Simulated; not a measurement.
# CH2SeZn: results and run times by method

CH2SeZn has 5 atoms, and is taken here as neutral and with spin multiplicity 3, which need not be its ground state. A run at the PBE0/def2-TZVPD level (163 basis functions) finished in 2.6 min, on 1 thread of an AMD EPYC (Zen 3). Every run below took under five minutes.

Neighbour distances: Zn–Se 2.82 Å, C–Se 1.75 Å, C–H 1.10 Å. Single point, run with an electronic-structure code. Settings: def2-TZVPD (163 functions); unrestricted. PBE0 took 2.6 min on 1 thread of an AMD EPYC (Zen 3). Result: energy −4219.59074 hartree.

Another geometry was used too. Neighbour distances: Zn–Se 2.58 Å, C–Se 1.76 Å, C–H 1.08 Å. Single point, computed with an electronic-structure code. Settings: def2-SVP (87 functions); unrestricted; no search from other starts. r²SCAN-D4 took 12 s on 1 thread of an AMD EPYC (Zen 3). Result: energy −4219.53861 hartree.

The PBE0/def2-TZVPD run was launched with `dft run input.yaml --threads 1 --pin off --max-ram 2610MiB --events-out events.jsonl --progress --plain --runs-dir runs`.

Each time is the wall time of a single run on a shared host, where other jobs can slow it. The program was a development build of December 2026, and later builds may differ in speed. Unless noted, its times include a search for a lower state from other starts. Results belong to these settings; their convergence is not shown here.
